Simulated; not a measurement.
How long does r²SCAN take for GePNH2O?

GePNH2O (SMILES O[P]1#[Ge][NH]1) has 6 atoms, and is taken here as neutral and with spin multiplicity 1. A run at the r²SCAN-D4/def2-SVP level (88 basis functions) finished in 1.5 s, on 2 threads of an Arm Neoverse V2. Every run below took under ten seconds.

Neighbour distances include: Ge–P 2.32 Å, Ge–N 1.79 Å, P–O 1.68 Å, P–N 1.73 Å. Single points, run with an electronic-structure code. Hardware for each run: 2 threads of an Arm Neoverse V2.

Method     Basis                    Energy (hartree)  Wall time  Notes
r²SCAN-D4  def2-SVP (88 functions)  −2548.97561       1.5 s      no search from other starts
HF         STO-3G (39 functions)    −2517.37496       0.16 s

No cost ratio is given, since the runs differ in settings.

The r²SCAN-D4/def2-SVP run was launched with:
    dft run input.yaml --threads 2 --pin off --max-ram 4350MiB --events-out events.jsonl --progress --plain --runs-dir runs

Each time is the wall time of a single run on a host shared with other jobs, which makes it rough. The program was a development build of December 2026, and later builds may differ in speed. Unless noted, its times include a search for a lower state from other starts. The results hold for the settings shown, and need not be converged.
